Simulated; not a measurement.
# InSiNH5F3 at 2 levels of theory: results, times and hardware

InSiNH5F3 (SMILES [NH3+][Si](F)(F)[InH2-][F]) has 11 atoms, and is taken here as neutral and with spin multiplicity 1. A run at the r²SCAN-D4/def2-SVP level (125 basis functions) needed 1.6 s, on 2 threads of an Intel Xeon 6975P-C (Granite Rapids).

Neighbour distances include: In–Si 2.69 Å, In–F 2.04 Å, Si–F 1.63 Å, Si–N 1.95 Å. Single points, run with an electronic-structure code. Hardware for each run: 2 threads of an Intel Xeon 6975P-C (Granite Rapids).

| Method | Basis | Energy (hartree) | HOMO–LUMO gap (eV) | Wall time | Notes |
| --- | --- | --- | --- | --- | --- |
| r²SCAN-D4 | def2-SVP (125 functions) | −836.57686 | 5.15 | 1.6 s | no search from other starts; core potential |
| HF | STO-3G (61 functions) | −6319.29108 | – | 0.48 s |  |

No cost ratio is given, since the runs differ in settings.

The r²SCAN-D4/def2-SVP run was launched with `dft run input.yaml --threads 2 --pin off --max-ram 5220MiB --events-out events.jsonl --progress --plain --runs-dir runs`.

Times are wall-clock times, each measured once on a shared host, where other jobs can slow it. The times of the program are those of a development build of December 2026. Unless noted, its times include a search for a lower state from other starts. The results hold for the settings shown, and need not be converged.
